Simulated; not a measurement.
# How long does B2PLYP take for CH3BrGaNO?

CH3BrGaNO has 8 atoms, and is taken here with a charge of +1 and with spin multiplicity 2. A run at the B2PLYP/aug-cc-pVDZ level (168 basis functions) finished in 53 s, on 4 threads of an Arm Neoverse V1. Every run below took under a minute.

Neighbour distances include: Ga–Br 2.28 Å, Ga–O 1.77 Å, Ga–N 1.87 Å, C–N 1.26 Å. Single points with forces, computed with an electronic-structure code. Settings: unrestricted. Hardware for each run: 4 threads of an Arm Neoverse V1.

| Method | Basis | Energy (hartree) | Wall time | Notes |
| --- | --- | --- | --- | --- |
| PBE-D3(BJ)-ATM | 6-31G (87 functions) | −4666.99794 | 6.5 s |  |
| B2PLYP | aug-cc-pVDZ (168 functions) | −4667.61279 | 53 s | 21 frozen orbitals |

No ratio is drawn from the two times, since the runs differ in settings.

The B2PLYP/aug-cc-pVDZ run was launched with `dft run in.yaml --threads 4 --pin off --events-out ev --progress --plain --max-ram 10444MiB`.

Each time is the wall time of a single run on a host shared with other jobs, which makes it rough. The times of the program are those of a development build of December 2026. Unless noted, its times include a search for a lower state from other starts. The results hold for the settings shown, and need not be converged.
